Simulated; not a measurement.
# Timings for LaCu31I32: r²SCAN and HSE06

The system is a supercell of composition LaCu31I32 with a charge of +2 per cell. A run at the HSE06 level (64 atoms, 1×1×1 shifted k mesh) took 80 s, on one NVIDIA GB200 GPU and 8 threads of an Arm Neoverse V2.

Cell: 64 atoms, edges of 11.882 Å, angles of 90°, 26.21 Å³ per atom. Single points with forces, populations and analysis of states, run with an electronic-structure code. Settings: a 1×1×1 shifted k mesh; no spin polarisation; symmetry off. Each run used one NVIDIA GB200 GPU and 8 threads of an Arm Neoverse V2.
- r²SCAN (plane waves to 500 eV with PAW): 14 s; gap 1.49 eV, largest force 0.155 eV/Å
- HSE06 (plane waves to 420 eV with PAW): 80 s; gap 2.34 eV, largest force 0.303 eV/Å

No cost ratio is given, since the runs differ in settings.

The HSE06 run was launched with `dft run in.yaml --threads 8 --pin off --max-ram 118750MiB --runs-dir r --events-out ev --progress --plain --backend cuda --devices 0, --max-vram 170GiB`.

Times are wall-clock times, each measured once on a host shared with other jobs, which makes it rough. Other jobs may have used the GPU too. The program was a development build of December 2026, and later builds may differ in speed. Gaps lie between the cell's highest filled and lowest empty level on the k mesh. Results belong to these settings; their convergence is not shown here.
